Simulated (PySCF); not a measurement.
# What PBE0 and HSE06 cost for C4H10O2Si

C4H10O2Si (SMILES COC(=O)CC[SiH3]) has 17 atoms, and is taken here as neutral and with spin multiplicity 1. An NMR calculation at the HSE06/pcSseg-1 level (176 basis functions) needed 23 s in PySCF, on 1 thread of an Arm Neoverse V2.

Neighbour distances include: Si–C 1.90 Å, C–O 1.20 to 1.42 Å, C–C 1.51 to 1.52 Å, Si–H 1.46 to 1.47 Å. NMR calculations, computed with PySCF 2.14.0 (with in-house routines). Settings: pcSseg-1 (176 functions); density fitting. Each one ran with 1 thread of an Arm Neoverse V2.
- HSE06 (continuum solvent, water): 23 s; mean C shielding 116.6 ppm, mean H shielding 28.66 ppm, HOMO–LUMO gap 7.76 eV
- PBE0: 16 s; mean C shielding 118.3 ppm, mean H shielding 28.74 ppm, HOMO–LUMO gap 8.44 eV

No ratio is drawn from the two times, since the runs differ in settings.

Each time is the wall time of a single run on a shared host, where other jobs can slow it. Results belong to these settings; their convergence is not shown here.
